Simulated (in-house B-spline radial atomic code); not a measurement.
[The picture that belongs here is missing.]

System: Po⁵⁴⁺ (Z = 84, 30 electrons), configuration [Ar] 3d10 4s2. All numbers are computed, not measured: scalar-relativistic (spin-free one-electron X2C) AM05, spin-polarised, spherical fractional occupations, Fermi nucleus, basis-set limit (an in-house B-spline radial code). Radial functions and radii carry no picture-change correction.

The plot shows the radial probability densities P² of 3d and 4s.

Q: Read the plot.

Answer: 3d: outer maximum at 0.125 bohr, ⟨r⟩ = 0.150 bohr, 0 nodes, eigenvalue −5578 eV; 4s: outer maximum at 0.324 bohr, ⟨r⟩ = 0.326 bohr, 3 nodes, eigenvalue −3430 eV.

Timing: the run behind this took 0.35 s of wall time on one thread (processor not recorded).
